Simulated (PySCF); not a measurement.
The cost of calculations on C6H4OS3

C6H4OS3 (SMILES Oc1sc2ccsc2c1S) has 14 atoms, and is taken here as neutral and with spin multiplicity 1. A run at the PBE0/def2-SVP level (172 basis functions) finished in 11 s in PySCF, on 1 thread of an Arm Neoverse V2.

Neighbour distances include: C–S 1.73 to 1.76 Å, C–O 1.35 Å, C–C 1.36 to 1.42 Å, S–H 1.33 Å. NMR calculation, computed with PySCF 2.14.0 (with in-house routines). Settings: pcSseg-1 (211 functions); density fitting; continuum solvent, benzene. ωB97X-D took 39 s on 1 thread of an Arm Neoverse V2. Result: mean C shielding 53.6 ppm, mean H shielding 26.00 ppm, HOMO–LUMO gap 8.33 eV.

The geometry is the same as above. Single point, computed with PySCF 2.14.0 (with in-house routines). Settings: def2-SVP (172 functions); density fitting; continuum solvent, benzene. PBE0 took 11 s on 1 thread of an Arm Neoverse V2. Result: energy −1499.46635 hartree, HOMO–LUMO gap 4.99 eV, dipole 2.28 D.

Each time is the wall time of a single run on a host shared with other jobs, which makes it rough. Results belong to these settings; their convergence is not shown here.
